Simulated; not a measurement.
# CH4BLi at 2 levels of theory: results, times and hardware

CH4BLi has 7 atoms, and is taken here as neutral and with spin multiplicity 1. A run at the r²SCAN-D4/def2-SVP level (57 basis functions) needed 2.8 s, on 2 threads of an Intel Xeon at 2.5 GHz (Skylake/Cascade Lake).

Neighbour distances include: B–C 1.48 Å, Li–C 2.01 Å, Li–B 2.19 Å, C–H 1.09 Å. Single points, run with an electronic-structure code. Each run used 2 threads of an Intel Xeon at 2.5 GHz (Skylake/Cascade Lake).
- r²SCAN-D4 (def2-SVP, 57 functions; no search from other starts): 2.8 s; energy −72.75113 hartree
- HF (STO-3G, 19 functions): 0.57 s; energy −71.38434 hartree

No cost ratio is given, since the runs differ in settings.

The r²SCAN-D4/def2-SVP run was launched with `dft run input.yaml --threads 2 --pin off --max-ram 4350MiB --events-out events.jsonl --progress --plain --runs-dir runs`.

Each time is the wall time of a single run on a shared host, where other jobs can slow it. The program was a development build of December 2026, and later builds may differ in speed. Unless noted, its times include a search for a lower state from other starts. The results hold for the settings shown, and need not be converged.
